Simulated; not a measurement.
How long does PBE0 take for GeS2?

GeS2 has 3 atoms, and is taken here as neutral and with spin multiplicity 3, which need not be its ground state. A run at the PBE0-D4/def2-TZVP level (122 basis functions) finished in 1.8 s, on 4 threads of an Arm Neoverse V1. Every run below took under ten seconds.

Neighbour distances: Ge–S 2.30 Å, S–S 2.01 Å. Single points, computed with an electronic-structure code. Settings: def2-TZVP (122 functions); unrestricted; no search from other starts. Each one ran with 4 threads of an Arm Neoverse V1.

Method     Energy (hartree)  Wall time  Notes
PBE-D4     −2872.76215       1.2 s      started from an earlier run
r²SCAN-D4  −2873.34205       3.6 s      started from an earlier run
PBE0-D4    −2872.86884       1.8 s

No ratio to PBE-D4 is drawn for r²SCAN-D4 or PBE0-D4, because of different settings or a start from an earlier run.

The PBE0-D4 run was launched with:
    dft run in.yaml --threads 4 --pin off --events-out ev --progress --plain --max-ram 3916MiB

Each time is the wall time of a single run on a host shared with other jobs, which makes it rough. The program was a development build of December 2026, and later builds may differ in speed. The results hold for the settings shown, and need not be converged.
